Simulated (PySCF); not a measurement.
# How long does PBE0 take for C4H8O4S?

C4H8O4S (SMILES CCC1COS(=O)(=O)O1) has 17 atoms, and is taken here as neutral and with spin multiplicity 1. An NMR calculation at the PBE0/pcSseg-1 level (200 basis functions) took 29 s in PySCF, on 1 thread of an Arm Neoverse V1. Every run below took under five minutes.

Neighbour distances: S–O 1.41 to 1.61 Å, C–O 1.41 to 1.42 Å, C–C 1.52 to 1.56 Å, C–H 1.09 to 1.10 Å. NMR calculations, run with PySCF 2.14.0 (with in-house routines). Settings: density fitting.

| Method | Basis | Mean C shielding (ppm) | Mean H shielding (ppm) | HOMO–LUMO gap (eV) | Wall time | Hardware | Notes |
| --- | --- | --- | --- | --- | --- | --- | --- |
| LDA | 6-31++G** (214 functions) | 147.4 | 28.68 | 6.44 | 51 s | 1 thread, Arm Neoverse V1 | also field gradients |
| PBE0 | pcSseg-1 (200 functions) | 138.6 | 29.18 | 9.80 | 29 s | 1 thread, Arm Neoverse V1 |  |
| ωB97X-D | def2-SVP (170 functions) | 151.2 | 29.58 | 13.91 | 71 s | 1 thread, AMD EPYC |  |

No ratio to LDA/6-31++G** is drawn for PBE0/pcSseg-1 or ωB97X-D/def2-SVP, since the runs differ in hardware or settings.

Each time is the wall time of a single run on a host shared with other jobs, which makes it rough. Results belong to these settings; their convergence is not shown here.
